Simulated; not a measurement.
# What PBE and CCSD(T) cost for BSi2H3

BSi2H3 has 6 atoms, and is taken here as neutral and with spin multiplicity 1. A run at the CCSD(T)/def2-TZVPP level (157 basis functions) needed 17 s, on 2 threads of an Arm Neoverse N1. Every run below took under a minute.

Neighbour distances: Si–Si 2.37 Å, B–Si 1.95 to 1.96 Å, Si–H 1.61 to 1.69 Å, B–H 1.20 to 1.21 Å. Single points, computed with an electronic-structure code. Settings: def2-TZVPP (157 functions). Hardware for each run: 2 threads of an Arm Neoverse N1.

| Method | Energy (hartree) | Correlation energy (hartree) | HOMO–LUMO gap (eV) | Wall time | Notes |
| --- | --- | --- | --- | --- | --- |
| PBE-D4 | −605.24659 | – | – | 2.2 s |  |
| r²SCAN-D4 | −605.50247 | – | – | 5.5 s |  |
| B3LYP-D4 | −605.62604 | – | – | 3.4 s |  |
| PBE0-D4 | −605.29859 | – | 5.01 | 3.2 s |  |
| ωB97M-V | −605.51513 | – | – | 11 s |  |
| CCSD(T) | −604.60299 | −0.40412 | – | 17 s | 11 frozen orbitals |

On like hardware and at like settings, r²SCAN-D4 took about 2.6 times as long as PBE-D4, ωB97M-V about 5.1 times and CCSD(T) about 7.9 times.

The CCSD(T) run was launched with `dft run in.yaml --threads 2 --pin off --events-out ev --progress --plain --max-ram 4352MiB`.

Times are wall-clock times, each measured once on a host shared with other jobs, which makes it rough. The program was a development build of December 2026, and later builds may differ in speed. Unless noted, its times include a search for a lower state from other starts. The results hold for the settings shown, and need not be converged.
